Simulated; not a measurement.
# Timings for CH6Al2: r²SCAN, CCSD(T) and more

CH6Al2 has 9 atoms, and is taken here as neutral and with spin multiplicity 1. A run at the CCSD(T)/def2-TZVP level (141 basis functions) needed 18 s, on 1 thread of an AMD EPYC (Zen 3). Every run below took under a minute.

Neighbour distances: Al–Al 2.51 Å, Al–C 1.96 Å, Al–H 1.71 Å, C–H 1.11 Å. Single points, computed with an electronic-structure code. Each run used 1 thread of an AMD EPYC (Zen 3).

| Method | Basis | Energy (hartree) | Correlation energy (hartree) | HOMO–LUMO gap (eV) | Dipole (D) | Wall time | Notes |
| --- | --- | --- | --- | --- | --- | --- | --- |
| PBE0 | def2-TZVPD (177 functions) | −526.30617 | – | 5.40 | 1.68 | 7.5 s | also forces |
| CCSD(T) | def2-TZVP (141 functions) | −525.60129 | −0.40123 | – | – | 18 s | 11 frozen orbitals |

No ratio is drawn from the two times, since the runs differ in settings.

Another geometry was used too. Neighbour distances: Al–Al 2.54 Å, Al–C 2.08 Å, Al–H 1.57 to 1.69 Å, C–H 1.10 Å. Single point, computed with an electronic-structure code. Settings: def2-SVP (80 functions); no search from other starts. r²SCAN-D4 took 4.2 s on 1 thread of an AMD EPYC (Zen 3). Result: energy −526.26679 hartree.

The CCSD(T)/def2-TZVP run was launched with `dft run input.yaml --threads 1 --pin off --max-ram 2610MiB --events-out events.jsonl --progress --plain --runs-dir runs`.

Each time is the wall time of a single run on a host shared with other jobs, which makes it rough. The program was a development build of December 2026, and later builds may differ in speed. Unless noted, its times include a search for a lower state from other starts. The results hold for the settings shown, and need not be converged.
